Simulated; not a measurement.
# The cost of calculations on AlPN

AlPN has 3 atoms, and is taken here as neutral and with spin multiplicity 4, which need not be its ground state. A run at the CCSD(T)/def2-QZVPP level (197 basis functions) took 2.4 min, on 4 threads of an Arm Neoverse N1.

Neighbour distances: Al–P 2.16 Å, Al–N 1.85 Å. Single points, computed with an electronic-structure code. Settings: unrestricted.

| Method | Basis | Energy (hartree) | Correlation energy (hartree) | Dipole (D) | Wall time | Hardware | Notes |
| --- | --- | --- | --- | --- | --- | --- | --- |
| PBE | cc-pVDZ (50 functions) | −638.01982 | – | – | 8.0 s | 1 thread, Arm Neoverse V1 |  |
| revPBE | cc-pVDZ (50 functions) | −638.24857 | – | – | 12 s | 1 thread, Arm Neoverse V1 |  |
| B97M-V | cc-pVDZ (50 functions) | −638.22121 | – | – | 41 s | 1 thread, Arm Neoverse V1 |  |
| r²SCAN | cc-pVDZ (50 functions) | −638.29412 | – | 0.53 | 27 s | 1 thread, Arm Neoverse V1 | also forces |
| HF | cc-pVDZ (50 functions) | −637.00869 | – | – | 3.1 s | 1 thread, Arm Neoverse V1 |  |
| B3LYP | cc-pVDZ (50 functions) | −638.40812 | – | – | 13 s | 1 thread, Arm Neoverse V1 |  |
| PBE0 | cc-pVDZ (50 functions) | −638.06562 | – | 0.11 | 3.9 s | 1 thread, Arm Neoverse V1 | also forces |
| ωB97M-V | cc-pVDZ (50 functions) | −638.31620 | – | 0.75 | 15 s | 1 thread, Arm Neoverse V1 | also forces |
| B2PLYP | cc-pVDZ (50 functions) | −638.06883 | – | – | 6.0 s | 1 thread, Arm Neoverse V1 | 11 frozen orbitals |
| RPA@PBE | cc-pVDZ (50 functions) | −637.43768 | −0.48743 | – | 12 s | 1 thread, Arm Neoverse V1 | 11 frozen orbitals |
| CCSD(T) | def2-TZVPP (115 functions) | −637.39891 | −0.36027 | – | 26 s | 1 × NVIDIA H100 + 2 threads, AMD EPYC 7R13 (Zen 3) | 11 frozen orbitals |
| CCSD(T) | def2-QZVPP (197 functions) | −637.44022 | −0.38325 | – | 2.4 min | 4 threads, Arm Neoverse N1 | 11 frozen orbitals |
| CCSDT(Q) | cc-pVDZ (50 functions) | −637.30205 | −0.29336 | – | 59 s | 1 thread, Arm Neoverse V1 | 11 frozen orbitals |

No ratio to PBE/cc-pVDZ is drawn for the higher levels, because of different hardware or settings or searches for a lower state. ⟨S²⟩ of the unrestricted determinant reaches 3.96, against 3.75 for a pure spin state. The T1 diagnostic reaches 0.058, so coupled cluster is less dependable here than usual. A busy host probably lengthened the run of CCSD(T)/def2-TZVPP.

The CCSD(T)/def2-QZVPP run was launched with `dft run in.yaml --threads 4 --pin off --events-out ev --progress --plain --max-ram 9574MiB`.

Times are wall-clock times, each measured once on a host shared with other jobs, which makes it rough. Other jobs may have used the GPU too. The times of the program are those of a development build of December 2026. Unless noted, its times include a search for a lower state from other starts. Results belong to these settings; their convergence is not shown here.
